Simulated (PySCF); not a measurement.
# Timings for C5H9O2: M06-L and ωB97X

C5H9O2 (SMILES CC(=O)CC(C)[O-]) has 16 atoms, and is taken here with a charge of −1 and with spin multiplicity 1. A run at the ωB97X-D3(BJ)/ma-def2-TZVP level (299 basis functions) needed 22 s in PySCF, on 1 thread of an Intel Xeon Platinum 8559C (Emerald Rapids). Every run below took under five minutes.

Neighbour distances: C–O 1.23 to 1.32 Å, C–C 1.49 to 1.62 Å, C–H 1.10 to 1.14 Å. Single points, computed with PySCF 2.14.0 (with in-house routines). Settings: ma-def2-TZVP (299 functions); density fitting. Hardware for each run: 1 thread of an Intel Xeon Platinum 8559C (Emerald Rapids).

| Method | Energy (hartree) | HOMO–LUMO gap (eV) | Wall time |
| --- | --- | --- | --- |
| M06-L | −346.49249 | 2.46 | 66 s |
| ωB97X-D3(BJ) | −346.67727 | 7.16 | 22 s |

No cost ratio is given, since the runs differ in settings. The highest filled level lies above zero in at least one run, where the extra charge is then held only by the finite basis.

Times are wall-clock times, each measured once on a shared host, where other jobs can slow it. Results belong to these settings; their convergence is not shown here.
